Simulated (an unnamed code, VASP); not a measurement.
# The cost of calculations on RuHg

The system is a crystal of composition RuHg. A run at the r²SCAN level (2 atoms, 6×6×6 k mesh) took 3.6 s in the unnamed code, on 1 thread of an Arm Neoverse V2.

Starting cell: 2 atoms, space group F-43m, edges of 4.257 Å, angles of 60°, 27.27 Å³ per atom. Relaxation of cell and atoms, run with VASP 6.6.1. Settings: plane waves to 600 eV with PAW (Hg, Ru_pv); a 16×16×16 k mesh; no spin polarisation; PBE. Result: relaxed volume 27.48 Å³/atom, no gap.

Another cell: 2 atoms, space group F-43m, edges of 3.815 Å, angles of 60°, 19.64 Å³ per atom. Single point with forces and stress, computed with the unnamed code. Settings: plane waves to 500 eV with PAW; a 6×6×6 k mesh; no spin polarisation. r²SCAN took 3.6 s on 1 thread of an Arm Neoverse V2. Result: no gap, pressure 45.9 GPa.

The r²SCAN run was launched with `dft run input.yaml --threads 1 --pin off --max-ram 2560MiB --backend cpu --events-out ev --progress --plain --runs-dir out`.

Times are wall-clock times, each measured once on a host shared with other jobs, which makes it rough. The unnamed code was a development build of December 2026, and later builds may differ in speed. The results hold for the settings shown, and need not be converged.
